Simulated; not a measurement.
CsSi4Sb2 at 2 levels of theory: results, times and hardware

The system is a crystal of composition CsSi4Sb2. A run at the r²SCAN level (7 atoms, 6×6×6 k mesh) finished in 60 s, on 1 thread of an Arm Neoverse V2. Every run below took under five minutes.

Cell: 7 atoms, space group Fmmm, edges of 6.738, 6.054 and 7.270 Å, angles of 59.9°, 51° and 69°, 28.45 Å³ per atom. Single points with forces and stress, run with an electronic-structure code. Settings: a 6×6×6 k mesh; no spin polarisation. Each one ran with 1 thread of an Arm Neoverse V2.

Method  Basis        Gap (eV)  Pressure (GPa)  Largest force (eV/Å)  Wall time  Notes
PBE     PAW, 420 eV  none      0.0             0.004                 3.3 min    also bands on a path, DOS, Bader charges and populations
r²SCAN  PAW, 500 eV  none      −1.2            0.104                 60 s

No ratio is drawn from the two times, since the runs differ in settings.

The r²SCAN run was launched with:
    dft run input.yaml --threads 1 --pin off --max-ram 2560MiB --backend cpu --events-out ev --progress --plain --runs-dir out

Times are wall-clock times, each measured once on a shared host, where other jobs can slow it. The program was a development build of December 2026, and later builds may differ in speed. Results belong to these settings; their convergence is not shown here.
